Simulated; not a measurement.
# BeTe2: results and run times by method

BeTe2 has 3 atoms, and is taken here with a charge of −1 and with spin multiplicity 2. A run at the CCSD(T)/def2-TZVPPD level (140 basis functions) finished in 46 s, on 4 threads of an Arm Neoverse V2, building on an earlier run. Every run below took under a minute.

Neighbour distances: Be–Te 2.22 Å. Single points, run with an electronic-structure code. Settings: unrestricted; no search from other starts. Each run used 4 threads of an Arm Neoverse V2.

| Method | Basis | Energy (hartree) | Correlation energy (hartree) | Wall time | Notes |
| --- | --- | --- | --- | --- | --- |
| BLYP-D4 | def2-TZVPD (140 functions) | −550.84472 | – | 9.0 s | core potential; started from an earlier run |
| PBE-D4 | def2-TZVPD (140 functions) | −550.90491 | – | 9.5 s | core potential; started from an earlier run; also forces |
| r²SCAN-D4 | def2-TZVPD (140 functions) | −551.14873 | – | 21 s | core potential; started from an earlier run |
| HF | STO-3G (59 functions) | −13108.76752 | – | 3.3 s |  |
| LC-ωPBE | def2-TZVPD (140 functions) | −550.97313 | – | 18 s | core potential; started from an earlier run |
| PBE0-D4 | def2-TZVPD (140 functions) | −550.94315 | – | 13 s | core potential; started from an earlier run |
| ωB97M-V | def2-TZVPD (140 functions) | −550.87330 | – | 56 s | core potential; started from an earlier run |
| PBE-QIDH | def2-TZVPD (140 functions) | −550.61154 | – | 13 s | 8 frozen orbitals; core potential; started from an earlier run |
| MP2 | def2-TZVPD (140 functions) | −549.75526 | −0.96844 | 3.7 s | 8 frozen orbitals; core potential; started from an earlier run |
| RPA@PBE | def2-TZVPD (140 functions) | −550.03900 | −1.28967 | 8.5 s | 8 frozen orbitals; core potential; started from an earlier run |
| CCSD(T) | def2-TZVPPD (140 functions) | −549.74456 | −0.95774 | 46 s | 8 frozen orbitals; core potential; started from an earlier run |

No ratio to PBE-D4/def2-TZVPD is drawn for the higher levels, since the runs differ in settings. The highest filled level lies above zero in at least one run, where the extra charge is then held only by the finite basis.

The CCSD(T)/def2-TZVPPD run was launched with `dft run in.yaml --threads 4 --pin off --events-out ev --progress --plain --max-ram 3916MiB`.

Each time is the wall time of a single run on a host shared with other jobs, which makes it rough. The times of the program are those of a development build of December 2026. Results belong to these settings; their convergence is not shown here.
